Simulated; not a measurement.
# The cost of calculations on Ta24N39H

The system is a supercell of composition Ta24N39H. A run at the HSE06 level (64 atoms, 1×1×1 shifted k mesh) needed 23 s, on one NVIDIA H100 GPU and 4 threads of an AMD EPYC 7R13 (Zen 3), building on an earlier run. Every run below took under a minute.

Cell: 64 atoms, edges of 7.755, 10.212 and 10.235 Å, angles of 90°, 12.67 Å³ per atom. Single points with forces, computed with an electronic-structure code. Settings: a 1×1×1 shifted k mesh; no spin polarisation. Hardware for each run: one NVIDIA H100 GPU and 4 threads of an AMD EPYC 7R13 (Zen 3).

| Method | Basis | Gap (eV) | Largest force (eV/Å) | Wall time | Notes |
| --- | --- | --- | --- | --- | --- |
| LDA | PAW (an earlier set), 420 eV | 0.27 | 0.195 | 5.5 s |  |
| r²SCAN | PAW (an earlier set), 500 eV | 0.32 | 0.291 | 4.3 s |  |
| HSE06 | PAW (an earlier set), 420 eV | 0.71 | 0.378 | 23 s | started from an earlier run; also populations and analysis of states |

No ratio to LDA is drawn for r²SCAN or HSE06, since the runs differ in settings. The gap is 0.44 eV wider with HSE06 than with LDA. At one k point in this cell, the results of HSE06 may be off.

Each time is the wall time of a single run on a host shared with other jobs, which makes it rough. Other jobs may have used the GPU too. The program was a development build of December 2026, and later builds may differ in speed. Gaps lie between the cell's highest filled and lowest empty level on the k mesh. The 1×1×1 mesh is coarse, and a denser one would cost more. Results belong to these settings; their convergence is not shown here.
